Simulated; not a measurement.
# Timings for C6H14O2: r²SCAN, PBE0 and more

C6H14O2 (SMILES CCC(OC)C(C)O) has 22 atoms, and is taken here as neutral and with spin multiplicity 1. A run at the PBE0-D4/def2-TZVP level (332 basis functions) took 6.9 s, on 2 threads of an Intel Xeon 6975P-C (Granite Rapids). Every run below took under ten seconds.

Neighbour distances: C–O 1.40 to 1.43 Å, C–C 1.52 to 1.55 Å, O–H 0.97 Å, C–H 1.09 to 1.11 Å. Single points, run with an electronic-structure code. Hardware for each run: 2 threads of an Intel Xeon 6975P-C (Granite Rapids).

| Method | Basis | Energy (hartree) | HOMO–LUMO gap (eV) | Wall time | Notes |
| --- | --- | --- | --- | --- | --- |
| r²SCAN-D4 | def2-SVP (182 functions) | −386.99042 | 7.15 | 2.6 s | no search from other starts |
| HF | STO-3G (54 functions) | −380.28266 | – | 0.34 s |  |

No ratio is drawn from the two times, since the runs differ in settings.

Another geometry was used too. Neighbour distances: C–O 1.40 to 1.42 Å, C–C 1.51 to 1.54 Å, O–H 0.97 Å, C–H 1.10 to 1.11 Å. Single point, computed with an electronic-structure code. Settings: def2-TZVP (332 functions). PBE0-D4 took 6.9 s on 2 threads of an Intel Xeon 6975P-C (Granite Rapids). Result: energy −387.21372 hartree.

The PBE0-D4/def2-TZVP run was launched with `dft run input.yaml --threads 2 --pin off --max-ram 5220MiB --events-out events.jsonl --progress --plain --runs-dir runs`.

Times are wall-clock times, each measured once on a shared host, where other jobs can slow it. The program was a development build of December 2026, and later builds may differ in speed. Unless noted, its times include a search for a lower state from other starts. Results belong to these settings; their convergence is not shown here.
